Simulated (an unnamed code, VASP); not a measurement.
How long does HSE06 take for SnSi47C47?

The system is a supercell of composition SnSi47C47 with a charge of +2 per cell. A run at the HSE06 level (95 atoms, 1×1×1 shifted k mesh) finished in 2.5 min in the unnamed code, on 8 threads of an Intel Xeon Platinum 8488C (Sapphire Rapids).

Cell: 95 atoms, edges of 10.718, 10.718 and 10.129 Å, angles of 90°, 90° and 120°, 10.61 Å³ per atom. Single points with forces, computed with the unnamed code. Settings: a 1×1×1 shifted k mesh; no spin polarisation. Each run used 8 threads of an Intel Xeon Platinum 8488C (Sapphire Rapids).

Method  Basis                         Gap (eV)  Largest force (eV/Å)  Wall time
r²SCAN  PAW (an earlier set), 500 eV  2.15      0.217                 12 s
HSE06   PAW (an earlier set), 420 eV  2.75      0.456                 2.5 min

No cost ratio is given, since the runs differ in settings.

The cell is the same as above. Single point with forces, stress and fields on a grid, run with VASP 6.6.1. Settings: plane waves to 520 eV with PAW (C, Si, Sn_d); a 1×1×1 shifted k mesh; no spin polarisation. PBE result: largest force 0.145 eV/Å.

The HSE06 run was launched with:
    dft run input.yaml --threads 8 --pin off --max-ram 18841MiB --backend cpu --events-out ev --progress --plain --runs-dir out

Times are wall-clock times, each measured once on a host shared with other jobs, which makes it rough. The unnamed code was a development build of December 2026, and later builds may differ in speed. Gaps lie between the cell's highest filled and lowest empty level on the k mesh. The results hold for the settings shown, and need not be converged.
